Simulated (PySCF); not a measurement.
# How long does PBE0 take for C6H11F3?

C6H11F3 (SMILES CCCC(F)(F)C(C)F) has 20 atoms, and is taken here as neutral and with spin multiplicity 1. A run at the PBE0/def2-SVP level (181 basis functions) needed 8.6 s in PySCF, on 1 thread of an AMD EPYC 9R45 (Zen 5). Every run below took under a minute.

Neighbour distances: C–F 1.36 to 1.38 Å, C–C 1.52 to 1.54 Å, C–H 1.09 to 1.10 Å. NMR calculation with field gradients, computed with PySCF 2.14.0 (with in-house routines). Settings: pcSseg-1 (208 functions); density fitting; continuum solvent, acetonitrile. B97-2 took 25 s on 1 thread of an AMD EPYC 9R45 (Zen 5). Result: mean C shielding 134.3 ppm, mean H shielding 29.91 ppm, HOMO–LUMO gap 10.35 eV.

The geometry is the same as above. Single point, run with PySCF 2.14.0 (with in-house routines). Settings: def2-SVP (181 functions); density fitting; continuum solvent, acetonitrile. PBE0 took 8.6 s on 1 thread of an AMD EPYC 9R45 (Zen 5). Result: energy −533.84470 hartree, HOMO–LUMO gap 10.84 eV, dipole 1.46 D.

Each time is the wall time of a single run on a shared host, where other jobs can slow it. The results hold for the settings shown, and need not be converged.
